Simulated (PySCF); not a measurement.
# Timings for C6H13OP: ωB97X-D and PBE0

C6H13OP (SMILES COC1PCCC1C) has 21 atoms, and is taken here as neutral and with spin multiplicity 1. An NMR calculation at the PBE0/pcSseg-1 level (208 basis functions) finished in 34 s in PySCF, on 1 thread of an Arm Neoverse V2. Every run below took under a minute.

Neighbour distances include: C–P 1.89 to 1.90 Å, C–O 1.39 to 1.40 Å, C–C 1.52 to 1.53 Å, P–H 1.43 Å. NMR calculations, run with PySCF 2.14.0 (with in-house routines). Settings: pcSseg-1 (208 functions); density fitting. Each run used 1 thread of an Arm Neoverse V2.

| Method | Mean C shielding (ppm) | Mean H shielding (ppm) | HOMO–LUMO gap (eV) | Wall time | Notes |
| --- | --- | --- | --- | --- | --- |
| PBE0 | 140.6 | 29.01 | 7.28 | 34 s | continuum solvent, methanol |
| ωB97X-D | 140.9 | 29.25 | 10.74 | 37 s |  |

No ratio is drawn from the two times, since the runs differ in settings.

Times are wall-clock times, each measured once on a shared host, where other jobs can slow it. The results hold for the settings shown, and need not be converged.
